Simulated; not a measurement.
Si2PH4 at 4 levels of theory: results, times and hardware

Si2PH4 (SMILES [SiH3][SiH]=[P]) has 7 atoms, and is taken here as neutral and with spin multiplicity 2. A run at the CCSD(T)/def2-SVP level (74 basis functions) finished in 4.5 s, on 1 thread of an Intel Xeon 6975P-C (Granite Rapids). Every run below took under a minute.

Neighbour distances: Si–P 2.09 Å, Si–Si 2.35 Å, Si–H 1.48 to 1.49 Å. Single points, computed with an electronic-structure code. Settings: unrestricted. Each run used 1 thread of an Intel Xeon 6975P-C (Granite Rapids).

Method   Basis                       Energy (hartree)  Correlation energy (hartree)  Dipole (D)  Wall time  Notes
PBE0     def2-TZVPD (165 functions)  −922.32949        –                             1.90        9.0 s      also forces
MP2      def2-TZVPP (182 functions)  −921.26133        −0.34438                      –           13 s       15 frozen orbitals
CCSD(T)  def2-SVP (74 functions)     −920.94132        −0.34564                      –           4.5 s      15 frozen orbitals

No ratio to PBE0/def2-TZVPD is drawn for MP2/def2-TZVPP or CCSD(T)/def2-SVP, since the runs differ in settings. ⟨S²⟩ of the unrestricted determinant reaches 1.25, against 0.75 for a pure spin state. The T1 diagnostic reaches 0.051, so coupled cluster is less dependable here than usual.

Another geometry was used too. Neighbour distances: Si–P 2.08 Å, Si–Si 2.31 Å, Si–H 1.46 to 1.48 Å. Single point, run with an electronic-structure code. Settings: def2-SVP (74 functions); unrestricted; no search from other starts. r²SCAN-D4 took 1.9 s on 1 thread of an Intel Xeon 6975P-C (Granite Rapids). Result: energy −922.30736 hartree.

The CCSD(T)/def2-SVP run was launched with:
    dft run input.yaml --threads 1 --pin off --max-ram 2610MiB --events-out events.jsonl --progress --plain --runs-dir runs

Each time is the wall time of a single run on a shared host, where other jobs can slow it. The program was a development build of December 2026, and later builds may differ in speed. Unless noted, its times include a search for a lower state from other starts. Results belong to these settings; their convergence is not shown here.
